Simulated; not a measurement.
# How long does PBE0 take for BSi2H6OF3?

BSi2H6OF3 has 13 atoms, and is taken here with a charge of −1 and with spin multiplicity 2. A run at the PBE0/def2-SVPD level (208 basis functions) needed 12 s, on 2 threads of an Arm Neoverse V1.

Neighbour distances: Si–O 1.73 Å, B–F 1.35 to 1.36 Å, B–O 1.68 Å, Si–H 1.48 to 1.49 Å. Single point, computed with an electronic-structure code. Settings: def2-SVPD (208 functions); unrestricted; no search from other starts. PBE0 took 12 s on 2 threads of an Arm Neoverse V1. Result: energy −981.31799 hartree.

Another geometry was used too. Neighbour distances: Si–O 1.70 Å, B–F 1.35 to 1.36 Å, B–O 1.71 Å, Si–H 1.47 to 1.48 Å. Single point, computed with an electronic-structure code. Settings: x2c-TZVPPall (323 functions); unrestricted. r²SCAN-D3(BJ)-ATM took 18 s on 4 threads of an Arm Neoverse V1. Result: energy −983.94656 hartree.

The PBE0/def2-SVPD run was launched with `dft run input.yaml --threads 2 --pin off --max-ram 6090MiB --events-out events.jsonl --progress --plain --runs-dir runs`.

Times are wall-clock times, each measured once on a shared host, where other jobs can slow it. The times of the program are those of a development build of December 2026. Unless noted, its times include a search for a lower state from other starts. The results hold for the settings shown, and need not be converged.
